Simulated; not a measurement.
# NHSOF at 3 levels of theory: results, times and hardware

NHSOF (SMILES F[s+]1[nH]o1) has 5 atoms, and is taken here with a charge of +1 and with spin multiplicity 1. A run at the CCSD(T)/def2-TZVPP level (149 basis functions) finished in 45 s, on 1 thread of an Arm Neoverse V1. Every run below took under a minute.

Neighbour distances include: S–F 1.57 Å, S–O 1.56 Å, N–S 1.63 Å, N–O 1.45 Å. Single points, computed with an electronic-structure code. Each run used 1 thread of an Arm Neoverse V1.
- r²SCAN-D4 (def2-SVP, 65 functions; no search from other starts): 1.4 s; energy −627.67176 hartree
- HF (STO-3G, 25 functions): 0.14 s; energy −618.93817 hartree

No cost ratio is given, since the runs differ in settings.

Another geometry was used too. Neighbour distances include: S–F 1.54 Å, S–O 1.60 Å, N–S 1.68 Å, N–O 1.48 Å. Single point, computed with an electronic-structure code. Settings: def2-TZVPP (149 functions). CCSD(T) (8 frozen orbitals) took 45 s on 1 thread of an Arm Neoverse V1. Result: energy −627.41928 hartree, correlation energy −0.91435 hartree.

The CCSD(T)/def2-TZVPP run was launched with `dft run input.yaml --threads 1 --pin off --max-ram 2610MiB --events-out events.jsonl --progress --plain --runs-dir runs`.

Each time is the wall time of a single run on a shared host, where other jobs can slow it. The times of the program are those of a development build of December 2026. Unless noted, its times include a search for a lower state from other starts. Results belong to these settings; their convergence is not shown here.
